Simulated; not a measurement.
C2H7ClO2Zr: results and run times by method

C2H7ClO2Zr (SMILES C[O][Zr]([CH3])([OH])[Cl]) has 13 atoms, and is taken here as neutral and with spin multiplicity 1. A run at the CCSD(T)/def2-TZVPP level (320 basis functions) finished in 5.5 s, on one NVIDIA H100 GPU and 2 threads of an AMD EPYC 7R13 (Zen 3). Every run below took under ten seconds.

Neighbour distances include: Zr–Cl 2.38 Å, Zr–O 1.90 to 1.91 Å, Zr–C 2.22 Å, C–O 1.39 Å. Single points, computed with an electronic-structure code. Settings: core potential. Each one ran with one NVIDIA H100 GPU and 2 threads of an AMD EPYC 7R13 (Zen 3).

Method     Basis                       Energy (hartree)  Correlation energy (hartree)  HOMO–LUMO gap (eV)  Dipole (D)  Wall time  Notes
PBE-D4     def2-TZVPP (320 functions)  −738.01889        –                             4.58                3.47        3.2 s      also forces
r²SCAN-D4  def2-TZVPP (320 functions)  −738.33276        –                             5.08                3.51        3.5 s      also forces
B3LYP-D4   def2-TZVPP (320 functions)  −738.51540        –                             6.34                3.47        4.2 s      also forces
PBE0-D4    def2-TZVPP (320 functions)  −738.03880        –                             6.81                –           3.2 s
ωB97X-V    def2-TZVPP (320 functions)  −738.28245        –                             11.21               –           4.8 s
B2PLYP     def2-TZVPP (320 functions)  −738.07214        –                             –                   –           2.9 s      9 frozen orbitals
MP2        def2-QZVPP (589 functions)  −737.43636        −1.50740                      –                   –           4.0 s      9 frozen orbitals
CCSD(T)    def2-TZVPP (320 functions)  −737.37296        −1.47202                      –                   –           5.5 s      9 frozen orbitals

No ratio to PBE-D4/def2-TZVPP is drawn for the higher levels, because of different settings or a GPU on a shared host.

The CCSD(T)/def2-TZVPP run was launched with:
    dft run in.yaml --threads 2 --pin off --events-out ev --progress --plain --max-ram 22528MiB --backend cuda --devices 0, --max-vram 18GiB

Each time is the wall time of a single run on a host shared with other jobs, which makes it rough. Other jobs may have used the GPU too. The times of the program are those of a development build of December 2026. Unless noted, its times include a search for a lower state from other starts. Results belong to these settings; their convergence is not shown here.
